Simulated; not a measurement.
# The cost of calculations on BSiH5Se

BSiH5Se has 8 atoms, and is taken here as neutral and with spin multiplicity 1. A run at the CCSD(T)/def2-TZVPP level (191 basis functions) finished in 49 s, on 2 threads of an Intel Xeon Platinum 8259CL (Cascade Lake). Every run below took under a minute.

Neighbour distances include: Si–Se 2.39 Å, B–Se 2.22 Å, B–Si 1.95 Å, Se–H 1.47 Å. Single points, run with an electronic-structure code. Each one ran with 2 threads of an Intel Xeon Platinum 8259CL (Cascade Lake).

| Method | Basis | Energy (hartree) | Correlation energy (hartree) | HOMO–LUMO gap (eV) | Dipole (D) | Wall time | Notes |
| --- | --- | --- | --- | --- | --- | --- | --- |
| LDA | def2-TZVPP (191 functions) | −2714.00374 | – | 4.43 | – | 1.6 s |  |
| BLYP-D4 | def2-TZVPP (191 functions) | −2718.93113 | – | 4.48 | – | 2.9 s |  |
| B97M-V | def2-TZVPP (191 functions) | −2718.41072 | – | 4.99 | – | 10 s |  |
| r²SCAN-D4 | def2-TZVPP (191 functions) | −2718.85508 | – | 4.97 | 1.62 | 5.5 s | also forces |
| HSE06-D4 | def2-TZVPP (191 functions) | −2718.46473 | – | 5.60 | – | 4.4 s |  |
| PBE0-D4 | def2-TZVPP (191 functions) | −2718.47108 | – | 6.36 | – | 3.8 s |  |
| r²SCAN0-D4 | def2-TZVPP (191 functions) | −2718.84338 | – | 6.64 | – | 6.0 s |  |
| B2PLYP | def2-TZVPP (191 functions) | −2718.37505 | – | – | – | 6.5 s | 15 frozen orbitals |
| MP2 | def2-QZVPP (366 functions) | −2717.27047 | −0.84362 | – | – | 23 s | 15 frozen orbitals |
| RPA@PBE | def2-TZVPP (191 functions) | −2717.22285 | −0.89859 | – | – | 6.0 s | 15 frozen orbitals |
| CCSD(T) | def2-TZVPP (191 functions) | −2716.95388 | −0.58436 | – | – | 49 s | 15 frozen orbitals |

On like hardware and at like settings, B2PLYP/def2-TZVPP took about 3.9 times as long as LDA/def2-TZVPP, RPA@PBE/def2-TZVPP about 3.6 times and CCSD(T)/def2-TZVPP about 30 times. No ratio to LDA/def2-TZVPP is drawn for r²SCAN-D4/def2-TZVPP or MP2/def2-QZVPP, since the runs differ in settings.

The CCSD(T)/def2-TZVPP run was launched with `dft run in.yaml --threads 2 --pin off --events-out ev --progress --plain --max-ram 4352MiB`.

Times are wall-clock times, each measured once on a host shared with other jobs, which makes it rough. The program was a development build of December 2026, and later builds may differ in speed. Unless noted, its times include a search for a lower state from other starts. Results belong to these settings; their convergence is not shown here.
